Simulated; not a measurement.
The cost of calculations on Hf16CuO32

The system is a supercell of composition Hf16CuO32 with a charge of +1 per cell. A run at the HSE06 level (49 atoms, 1×1×1 k mesh) finished in 25 s, on one NVIDIA H100 GPU and 4 threads of an AMD EPYC 7R13 (Zen 3). Every run below took under a minute.

Cell: 49 atoms, edges of 8.930 Å, angles of 107.3°, 110.8° and 110.3°, 11.17 Å³ per atom. Single points with forces, run with an electronic-structure code. Settings: no spin polarisation. Each run used one NVIDIA H100 GPU and 4 threads of an AMD EPYC 7R13 (Zen 3).

Method  Basis        k mesh         Gap (eV)  Largest force (eV/Å)  Wall time
PBE     PAW, 420 eV  1×1×1 shifted  3.72      0.158                 3.7 s
r²SCAN  PAW, 500 eV  1×1×1          3.97      0.323                 9.3 s
HSE06   PAW, 420 eV  1×1×1          5.21      0.283                 25 s

No ratio to PBE is drawn for r²SCAN or HSE06, since the runs differ in settings.

Each time is the wall time of a single run on a shared host, where other jobs can slow it. Other jobs may have used the GPU too. The program was a development build of December 2026, and later builds may differ in speed. Gaps lie between the cell's highest filled and lowest empty level on the k mesh. The 1×1×1 mesh is coarse, and a denser one would cost more. Results belong to these settings; their convergence is not shown here.
